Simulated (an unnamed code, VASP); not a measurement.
# How long does HSE06 take for BSi63H?

The system is a supercell of composition BSi63H. A relaxation of the atoms at the HSE06 level (65 atoms, 1×1×1 k mesh) finished in 2.1 min in the unnamed code, on 8 threads of an Intel Xeon Platinum 8488C (Sapphire Rapids).

Starting cell: 65 atoms, edges of 10.862 Å, angles of 90°, 19.72 Å³ per atom. Relaxations of the atoms, computed with the unnamed code. Settings: a 1×1×1 k mesh; no spin polarisation.

| Method | Basis | Gap (eV) | Wall time | Hardware |
| --- | --- | --- | --- | --- |
| PBE | PAW, 420 eV | 0.54 | 12 s | 8 threads, Intel Xeon Platinum 8488C (Sapphire Rapids) |
| r²SCAN | PAW, 500 eV | 0.73 | 32 s | 8 threads, Intel Xeon 6975P-C (Granite Rapids) |
| HSE06 | PAW, 420 eV | 1.15 | 2.1 min | 8 threads, Intel Xeon Platinum 8488C (Sapphire Rapids) |

No ratio to PBE is drawn for r²SCAN or HSE06, because of different hardware or settings or possibly different numbers of steps. The gap is 0.61 eV wider with HSE06 than with PBE.

Cell: 65 atoms, edges of 10.862 Å, angles of 90°, 19.72 Å³ per atom. Its atoms' positions may differ from those above. Single points with forces and stress, run with VASP 6.6.1. Settings: plane waves to 420 eV with PAW (B, H, Si); no spin polarisation.

| Method | k mesh | Gap (eV) | Pressure (GPa) | Largest force (eV/Å) | Hardware | Notes |
| --- | --- | --- | --- | --- | --- | --- |
| LDA | 2×2×2 shifted | 0.90 | −2.0 | 0.018 | 1 MPI rank, AMD EPYC (Zen 5) |  |
| HSE06 | 1×1×1 | 1.06 | 0.3 | 0.373 | 1 × NVIDIA H100 + 1 MPI rank, AMD EPYC 7R13 (Zen 3) | PRECFOCK = Fast |

The HSE06 (unnamed code) run was launched with `dft run input.yaml --threads 8 --pin off --max-ram 18432MiB --backend cpu --events-out ev --progress --plain --runs-dir out`.

Times are wall-clock times, each measured once on a host shared with other jobs, which makes it rough. The unnamed code was a development build of December 2026, and later builds may differ in speed. Gaps lie between the cell's highest filled and lowest empty level on the k mesh. Results belong to these settings; their convergence is not shown here.
